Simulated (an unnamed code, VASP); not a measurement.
# In2AlN3: results and run times by method

The system is a crystal of composition In2AlN3. A run at the HSE06 level (6 atoms, 6×6×6 k mesh) needed 6.8 min in the unnamed code, on 4 threads of an AMD EPYC (Zen 3).

Cell: 6 atoms, space group Imm2, edges of 5.866 Å, angles of 146.7°, 59.9° and 131.7°, 13.65 Å³ per atom. Single points with forces, stress and bands on a path, run with the unnamed code. Settings: no spin polarisation. Each one ran with 4 threads of an AMD EPYC (Zen 3).

| Method | Basis | k mesh | Gap (eV) | Pressure (GPa) | Largest force (eV/Å) | Wall time | Notes |
| --- | --- | --- | --- | --- | --- | --- | --- |
| PBE | PAW, 420 eV | 10×10×10 | 0.58 | 4.1 | 0.074 | 19 s |  |
| r²SCAN | PAW, 500 eV | 10×10×10 | 0.92 | 0.0 | 0.001 | 35 s |  |
| HSE06 | PAW, 420 eV | 6×6×6 | 1.60 | −1.2 | 0.159 | 6.8 min |  |
| PBE0 | PAW, 420 eV | 6×6×6 | 2.25 | −1.3 | 0.166 | 6.9 min | also fields on a grid |

No ratio to PBE is drawn for r²SCAN, HSE06 or PBE0, since the runs differ in settings.

Starting cell: 6 atoms, space group Imm2, edges of 5.918 Å, angles of 146.7°, 59.9° and 131.8°, 14.02 Å³ per atom. Relaxation of cell and atoms, computed with VASP 6.6.1. Settings: plane waves to 660 eV with PAW (Al, In_d, N); an 8×8×8 k mesh; no spin polarisation. r²SCAN result: relaxed volume 13.68 Å³/atom, gap 0.94 eV.

The HSE06 run was launched with `dft run input.yaml --threads 4 --pin off --max-ram 6451MiB --backend cpu --events-out ev --progress --plain --runs-dir out`.

Each time is the wall time of a single run on a host shared with other jobs, which makes it rough. The times of the unnamed code are those of a development build of December 2026. Gaps are read on the k mesh, which can miss the band edges. The results hold for the settings shown, and need not be converged.
